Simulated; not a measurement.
# The cost of calculations on VIn31O48

The system is a supercell of composition VIn31O48 with a charge of +1 per cell. A run at the r²SCAN level (80 atoms, 1×1×1 shifted k mesh) took 16 s, on one NVIDIA H100 GPU and 4 threads of an AMD EPYC 7R13 (Zen 3).

Cell: 80 atoms, edges of 10.161 Å, angles of 90°, 13.12 Å³ per atom. Single point with forces, populations and analysis of states, run with an electronic-structure code. Settings: plane waves to 500 eV with PAW; a 1×1×1 shifted k mesh; spin-polarised; symmetry off. r²SCAN took 16 s on one NVIDIA H100 GPU and 4 threads of an AMD EPYC 7R13 (Zen 3). Result: gap 0.95 eV, largest force 0.330 eV/Å, net moment 1.00 μB.

Starting cell: 80 atoms, edges of 10.161 Å, angles of 90°, 13.12 Å³ per atom. Its atoms' positions may differ from those above. Relaxation of the atoms, run with an electronic-structure code. Further output: populations. Settings: plane waves to 420 eV with PAW; a 1×1×1 shifted k mesh; spin-polarised; symmetry off. PBEsol took 15 s on one NVIDIA GB200 GPU and 8 threads of an Arm Neoverse V2. Result: gap 0.30 eV, net moment 1.00 μB.

The r²SCAN run was launched with `dft run in.yaml --threads 4 --pin off --max-ram 42750MiB --runs-dir r --events-out ev --progress --plain --backend cuda --devices 0, --max-vram 37GiB`.

Each time is the wall time of a single run on a shared host, where other jobs can slow it. Other jobs may have used the GPU too. The times of the program are those of a development build of December 2026. With spin, its times can include a search for a lower state. Gaps lie between the cell's highest filled and lowest empty level on the k mesh. The results hold for the settings shown, and need not be converged.
